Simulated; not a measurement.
# What HF and r²SCAN cost for C2H6CdFN

C2H6CdFN has 11 atoms, and is taken here as neutral and with spin multiplicity 3, which need not be its ground state. A run at the r²SCAN-D4/def2-SVP level (117 basis functions) took 6.0 s, on 2 threads of an Arm Neoverse V1. Every run below took under ten seconds.

Neighbour distances: Cd–N 2.05 Å, Cd–C 2.22 Å, C–F 1.39 Å, C–H 1.08 to 1.10 Å. No bond of normal length joins CH3CdN and CH3F, which come within 2.11 Å. Single points, run with an electronic-structure code. Settings: unrestricted. Each one ran with 2 threads of an Arm Neoverse V1.
- r²SCAN-D4 (def2-SVP, 117 functions; no search from other starts; core potential): 6.0 s; energy −401.71233 hartree
- HF (STO-3G, 53 functions): 1.8 s; energy −5641.60555 hartree

No ratio is drawn from the two times, since the runs differ in settings. ⟨S²⟩ of the unrestricted determinant reaches 2.22, against 2.00 for a pure spin state.

The r²SCAN-D4/def2-SVP run was launched with `dft run input.yaml --threads 2 --pin off --max-ram 5220MiB --events-out events.jsonl --progress --plain --runs-dir runs`.

Each time is the wall time of a single run on a host shared with other jobs, which makes it rough. The times of the program are those of a development build of December 2026. Unless noted, its times include a search for a lower state from other starts. The results hold for the settings shown, and need not be converged.
